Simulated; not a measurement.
# Timings for AlBHF3: PBE, CCSD(T) and more

AlBHF3 has 6 atoms, and is taken here as neutral and with spin multiplicity 1. A run at the CCSD(T)/def2-TZVPP level (180 basis functions) finished in 62 s, on 2 threads of an Arm Neoverse V2. Every run below took under five minutes.

Neighbour distances: Al–F 1.74 Å, B–F 1.26 Å, F–H 0.96 Å. No bond of normal length joins AlF, BF and HF, which come within 1.51 Å. Single points, run with an electronic-structure code. Settings: def2-TZVPP (180 functions). Hardware for each run: 2 threads of an Arm Neoverse V2.
- PBE-D4: 1.6 s; energy −567.15881 hartree
- r²SCAN-D4: 3.7 s; energy −567.44024 hartree
- B3LYP-D4: 2.2 s; energy −567.65010 hartree
- PBE0-D4: 2.2 s; energy −567.17615 hartree, HOMO–LUMO gap 3.83 eV
- ωB97M-V: 7.5 s; energy −567.52261 hartree
- CCSD(T) (9 frozen orbitals): 62 s; energy −566.66730 hartree, correlation energy −0.96463 hartree

On like hardware and at like settings, r²SCAN-D4 took about 2.2 times as long as PBE-D4, ωB97M-V about 4.6 times and CCSD(T) about 37 times.

The CCSD(T) run was launched with `dft run in.yaml --threads 2 --pin off --events-out ev --progress --plain --max-ram 4352MiB`.

Times are wall-clock times, each measured once on a shared host, where other jobs can slow it. The program was a development build of December 2026, and later builds may differ in speed. Unless noted, its times include a search for a lower state from other starts. The results hold for the settings shown, and need not be converged.
